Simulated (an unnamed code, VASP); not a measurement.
# How long does HSE06 take for Mo15MnS32?

The system is a slab of composition Mo15MnS32. A run at the HSE06 level (48 atoms, 1×1×1 k mesh) took 71 s in the unnamed code, on one NVIDIA GB300 GPU and 8 threads of an Arm Neoverse V2.

Cell: 48 atoms, edges of 12.562, 12.562 and 18.000 Å, angles of 90°, 90° and 120°. Single point with forces, populations and analysis of states, run with the unnamed code. Settings: plane waves to 420 eV with PAW; a 1×1×1 k mesh; spin-polarised. HSE06 took 71 s on one NVIDIA GB300 GPU and 8 threads of an Arm Neoverse V2. Result: largest force 0.447 eV/Å.

At one k point in this cell, the results of HSE06 may be off.

The cell is the same as above. Single point with forces, stress and populations, run with VASP 6.6.1. Settings: plane waves to 400 eV with PAW (Mn_pv, Mo_sv, S); a 1×1×1 k mesh; spin-polarised; PBEsol with 4 MPI ranks on an AMD EPYC 7R13 (Zen 3). Result: largest force 0.097 eV/Å, net moment 1.00 μB.

The HSE06 run was launched with `dft run in.yaml --threads 8 --pin off --max-ram 118750MiB --runs-dir r --events-out ev --progress --plain --backend cuda --devices 0,`.

Times are wall-clock times, each measured once on a host shared with other jobs, which makes it rough. Other jobs may have used the GPU too. The unnamed code was a development build of December 2026, and later builds may differ in speed. With spin, its times can include a search for a lower state. Results belong to these settings; their convergence is not shown here.
